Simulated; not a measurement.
# The cost of calculations on LiAlSiH4

LiAlSiH4 (SMILES [Li][AlH][SiH3]) has 7 atoms, and is taken here as neutral and with spin multiplicity 1. A run at the CCSD(T)/def2-TZVPP level (159 basis functions) took 14 s, on 2 threads of an Arm Neoverse V1. Every run below took under a minute.

Neighbour distances: Al–Si 2.49 Å, Li–Al 2.63 Å, Si–H 1.50 Å, Al–H 1.62 Å. Single points, computed with an electronic-structure code. Settings: def2-TZVPP (159 functions). Each run used 2 threads of an Arm Neoverse V1.

| Method | Energy (hartree) | Correlation energy (hartree) | HOMO–LUMO gap (eV) | Wall time | Notes |
| --- | --- | --- | --- | --- | --- |
| PBE-D4 | −541.50669 | – | – | 1.9 s |  |
| r²SCAN-D4 | −541.75789 | – | – | 3.7 s |  |
| B3LYP-D4 | −541.88687 | – | – | 2.4 s |  |
| PBE0-D4 | −541.56615 | – | 3.39 | 2.2 s |  |
| ωB97M-V | −541.75727 | – | – | 9.5 s |  |
| CCSD(T) | −540.91695 | −0.30654 | – | 14 s | 10 frozen orbitals |

On like hardware and at like settings, r²SCAN-D4 took about 2.0 times as long as PBE-D4, ωB97M-V about 5.1 times and CCSD(T) about 7.3 times.

The CCSD(T) run was launched with `dft run in.yaml --threads 2 --pin off --events-out ev --progress --plain --max-ram 4352MiB`.

Each time is the wall time of a single run on a shared host, where other jobs can slow it. The times of the program are those of a development build of December 2026. Unless noted, its times include a search for a lower state from other starts. Results belong to these settings; their convergence is not shown here.
